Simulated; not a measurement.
# RuAl2: results and run times by method

The system is a crystal of composition RuAl2 with a charge of +1 per cell. A run at the r²SCAN level (6 atoms, 10×10×10 k mesh) finished in 55 s, on 1 thread of a virtual AMD Turin (Zen 5). Every run below took under a minute.

Cell: 6 atoms, space group Fddd, edges of 5.933, 4.982 and 4.632 Å, angles of 76.1°, 54.6° and 49.3°, 13.74 Å³ per atom. Single points with forces and stress, run with an electronic-structure code. Settings: a 10×10×10 k mesh; no spin polarisation.

| Method | Basis | Gap (eV) | Largest force (eV/Å) | Wall time | Hardware |
| --- | --- | --- | --- | --- | --- |
| PBE | PAW, 420 eV | none | 0.127 | 30 s | 1 thread, Intel Xeon Platinum 8259CL (Cascade Lake) |
| PBEsol | PAW, 420 eV | none | 0.168 | 32 s | 1 thread, Intel Xeon at 2.7 GHz |
| r²SCAN | PAW, 500 eV | none | 0.186 | 55 s | 1 thread, virtual AMD Turin (Zen 5) |

No ratio to PBE is drawn for r²SCAN, since the runs differ in hardware and settings.

The r²SCAN run was launched with `dft run input.yaml --threads 1 --pin off --max-ram 2560MiB --backend cpu --events-out ev --progress --plain --runs-dir out`.

Times are wall-clock times, each measured once on a shared host, where other jobs can slow it. The times of the program are those of a development build of December 2026. The results hold for the settings shown, and need not be converged.
